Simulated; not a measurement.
# What PBE and PBE0 cost for K3H3

K3H3 has 6 atoms, and is taken here with a charge of +1 and with spin multiplicity 2. A run at the PBE0-D4/def2-TZVP level (117 basis functions) took 15 s, on 4 threads of an Intel Xeon at 2.5 GHz, building on an earlier run. Every run below took under a minute.

Neighbour distances: K–K 4.74 to 4.79 Å, K–H 2.36 to 2.43 Å, H–H 0.75 Å. No bond of normal length joins K3H and H2, which come within 2.95 Å. Single points, computed with an electronic-structure code. Settings: def2-TZVP (117 functions); unrestricted; no search from other starts; started from an earlier run. Hardware for each run: 4 threads of an Intel Xeon at 2.5 GHz.
- PBE-D4: 10 s; energy −1800.72992 hartree
- PBE0-D4: 15 s; energy −1800.87929 hartree

No cost ratio is given, because of a start from an earlier run.

The PBE0-D4 run was launched with `dft run in.yaml --threads 4 --pin off --events-out ev --progress --plain --max-ram 3916MiB`.

Times are wall-clock times, each measured once on a host shared with other jobs, which makes it rough. The times of the program are those of a development build of December 2026. Results belong to these settings; their convergence is not shown here.
